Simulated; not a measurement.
# What r²SCAN and CCSD(T) cost for C3H3FN2Se

C3H3FN2Se (SMILES Nc1c[se]nc1F) has 10 atoms, and is taken here as neutral and with spin multiplicity 1. A run at the CCSD(T)/def2-SVP level (131 basis functions) finished in 33 s, on 4 threads of an Arm Neoverse V1. Every run below took under a minute.

Neighbour distances include: N–Se 1.83 Å, C–Se 1.88 Å, C–F 1.34 Å, C–N 1.29 to 1.39 Å. Single points, run with an electronic-structure code. Each one ran with 4 threads of an Arm Neoverse V1.

| Method | Basis | Energy (hartree) | Correlation energy (hartree) | Wall time | Notes |
| --- | --- | --- | --- | --- | --- |
| MP2 | def2-TZVPP (276 functions) | −2725.01779 | −1.39642 | 13 s | 15 frozen orbitals |
| CCSD(T) | def2-SVP (131 functions) | −2724.13066 | −1.19685 | 33 s | 15 frozen orbitals |

No ratio is drawn from the two times, since the runs differ in settings.

Another geometry was used too. Neighbour distances include: N–Se 1.77 Å, C–Se 1.85 Å, C–F 1.34 Å, C–N 1.29 to 1.37 Å. Single point, run with an electronic-structure code. Settings: def2-SVP (131 functions); no search from other starts. r²SCAN-D4 took 2.5 s on 4 threads of an Arm Neoverse V1. Result: energy −2726.29156 hartree.

The CCSD(T)/def2-SVP run was launched with `dft run input.yaml --threads 4 --pin off --max-ram 7830MiB --events-out events.jsonl --progress --plain --runs-dir runs`.

Each time is the wall time of a single run on a shared host, where other jobs can slow it. The times of the program are those of a development build of December 2026. Unless noted, its times include a search for a lower state from other starts. The results hold for the settings shown, and need not be converged.
